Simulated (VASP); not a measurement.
Li16O9: results and run times by method

The system is a supercell of composition Li16O9 with a charge of −2 per cell. A run at the r²SCAN level (25 atoms, 2×2×2 shifted k mesh) took 11 min in VASP, with 1 MPI rank on an AMD EPYC (Zen 5).

Cell: 25 atoms, edges of 6.477 Å, angles of 60°, 7.69 Å³ per atom. Single points with forces and stress, run with VASP 6.6.1. Settings: a 2×2×2 shifted k mesh; no spin polarisation; symmetry off. Hardware for each run: 1 MPI rank on an AMD EPYC (Zen 5).

Method  Basis                   Largest force (eV/Å)  Wall time
PBEsol  PAW (Li_sv, O), 650 eV  9.804                 97 s
r²SCAN  PAW (Li_sv, O), 720 eV  11.803                11 min

No cost ratio is given, since the runs differ in settings. The forces show that the atoms are well away from equilibrium. The time of r²SCAN includes a first step with PBE, which took 2.6 min.

Each step of the r²SCAN run was launched with:
    mpirun -np 1 vasp_std > vasp.out

Times are wall-clock times, each measured once on a shared host, where other jobs can slow it. The results hold for the settings shown, and need not be converged.
